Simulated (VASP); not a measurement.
# How long does r²SCAN take for ThP?

The system is a crystal of composition ThP. A run at the r²SCAN-D4 level (2 atoms, 10×10×10 k mesh) needed 3.2 min in VASP, with 1 MPI rank on an Intel Xeon. Every run below took under five minutes.

Cell: 2 atoms, space group Pm-3m, edges of 3.558 Å, angles of 90°, 22.52 Å³ per atom. Single points, run with VASP 6.6.1. Settings: a 10×10×10 k mesh; no spin polarisation.
- RPBE (plane waves to 500 eV with PAW (P, Th)): 28 s with 1 MPI rank on an AMD EPYC (Zen 5); no gap, pressure 1.1 GPa
- r²SCAN-D4 (plane waves to 800 eV with PAW (P, Th); also fields on a grid): 3.2 min with 1 MPI rank on an Intel Xeon; no gap, pressure −1.2 GPa

No ratio is drawn from the two times, since the runs differ in hardware and settings. The time of r²SCAN-D4 includes a first step with PBE, which took 43 s.

Each step of the r²SCAN-D4 run was launched with `mpirun -np 1 vasp_std > vasp.out`.

Times are wall-clock times, each measured once on a shared host, where other jobs can slow it. The results hold for the settings shown, and need not be converged.
